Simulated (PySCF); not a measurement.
# How long does B3LYP take for C12H15NO2?

C12H15NO2 (SMILES CC(C)C1COC(c2ccccc2O)=N1) has 30 atoms, and is taken here as neutral and with spin multiplicity 1. An NMR calculation at the B3LYP/pcSseg-1 level (330 basis functions) needed 3.5 min in PySCF, on 1 thread of an AMD EPYC 9R14 (Zen 4). Every run below took under ten minutes.

Neighbour distances include: C–O 1.34 to 1.42 Å, C–N 1.28 to 1.45 Å, C–C 1.38 to 1.55 Å, O–H 0.99 Å. NMR calculations, run with PySCF 2.14.0 (with in-house routines). Settings: pcSseg-1 (330 functions); density fitting. Hardware for each run: 1 thread of an AMD EPYC 9R14 (Zen 4).

| Method | Mean C shielding (ppm) | Mean H shielding (ppm) | HOMO–LUMO gap (eV) | Wall time | Notes |
| --- | --- | --- | --- | --- | --- |
| PBE | 82.6 | 27.45 | 3.46 | 7.6 min |  |
| B3LYP | 80.0 | 27.64 | 4.92 | 3.5 min |  |
| PBE0 | 86.1 | 27.50 | 5.30 | 5.2 min | also fields on a grid |

No ratio to PBE is drawn for B3LYP or PBE0, because of different settings or possibly different loads on the hosts. A busy host probably lengthened the runs of PBE, B3LYP and PBE0.

Each time is the wall time of a single run on a host shared with other jobs, which makes it rough. The results hold for the settings shown, and need not be converged.
